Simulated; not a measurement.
# How long does CCSD(T) take for C5H8FO?

C5H8FO (SMILES CCC(C)(F)C#[O+]) has 15 atoms, and is taken here with a charge of +1 and with spin multiplicity 1. A run at the CCSD(T)/def2-SVP level (138 basis functions) took 27 s, on 4 threads of an Arm Neoverse V1. Every run below took under a minute.

Neighbour distances: C–F 1.35 Å, C–O 1.12 Å, C–C 1.51 to 1.53 Å, C–H 1.10 Å. Single points, run with an electronic-structure code. Hardware for each run: 4 threads of an Arm Neoverse V1.

| Method | Basis | Energy (hartree) | Correlation energy (hartree) | Wall time | Notes |
| --- | --- | --- | --- | --- | --- |
| MP2 | def2-TZVPP (329 functions) | −369.45270 | −1.29023 | 7.8 s | 7 frozen orbitals |
| CCSD(T) | def2-SVP (138 functions) | −368.85677 | −1.13037 | 27 s | 7 frozen orbitals |

No cost ratio is given, since the runs differ in settings.

Another geometry was used too. Neighbour distances: C–F 1.36 Å, C–O 1.12 Å, C–C 1.42 to 1.57 Å, C–H 1.09 Å. Single point, computed with an electronic-structure code. Settings: def2-SVP (138 functions); no search from other starts. r²SCAN-D4 took 1.8 s on 4 threads of an Arm Neoverse V1. Result: energy −369.61503 hartree.

The CCSD(T)/def2-SVP run was launched with `dft run input.yaml --threads 4 --pin off --max-ram 7830MiB --events-out events.jsonl --progress --plain --runs-dir runs`.

Each time is the wall time of a single run on a host shared with other jobs, which makes it rough. The program was a development build of December 2026, and later builds may differ in speed. Unless noted, its times include a search for a lower state from other starts. Results belong to these settings; their convergence is not shown here.
